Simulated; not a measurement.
# C6H18Mo: results and run times by method

C6H18Mo has 25 atoms, and is taken here with a charge of −1 and with spin multiplicity 2. A run at the PBE0-D4/def2-SVP level (205 basis functions) needed 12 s, on 4 threads of an Arm Neoverse V2. Every run below took under five minutes.

Neighbour distances: Mo–C 2.11 to 2.19 Å, C–H 1.10 to 1.11 Å. Single points, computed with an electronic-structure code. Settings: def2-SVP (205 functions); unrestricted; no search from other starts; core potential. Each run used 4 threads of an Arm Neoverse V2.

| Method | Energy (hartree) | Wall time | Notes |
| --- | --- | --- | --- |
| PBE-D4 | −307.10021 | 6.0 s | started from an earlier run |
| CAM-B3LYP-D4 | −307.20092 | 15 s | started from an earlier run |
| PBE0-D4 | −307.10335 | 12 s |  |

No ratio to PBE-D4 is drawn for CAM-B3LYP-D4 or PBE0-D4, because of different settings or a start from an earlier run. The highest filled level lies above zero in at least one run, where the extra charge is then held only by the finite basis.

The starting geometry is the same as above. Geometry optimisation, computed with an electronic-structure code. Settings: def2-SVPD (298 functions); unrestricted; no search from other starts; core potential. r²SCAN-D4 took 63 s on 4 threads of an Arm Neoverse V2. Result: energy −307.34490 hartree.

The highest filled level lies above zero in at least one run, where the extra charge is then held only by the finite basis.

The PBE0-D4/def2-SVP run was launched with `dft run in.yaml --threads 4 --pin off --events-out ev --progress --plain --max-ram 4787MiB`.

Each time is the wall time of a single run on a shared host, where other jobs can slow it. The program was a development build of December 2026, and later builds may differ in speed. The results hold for the settings shown, and need not be converged.
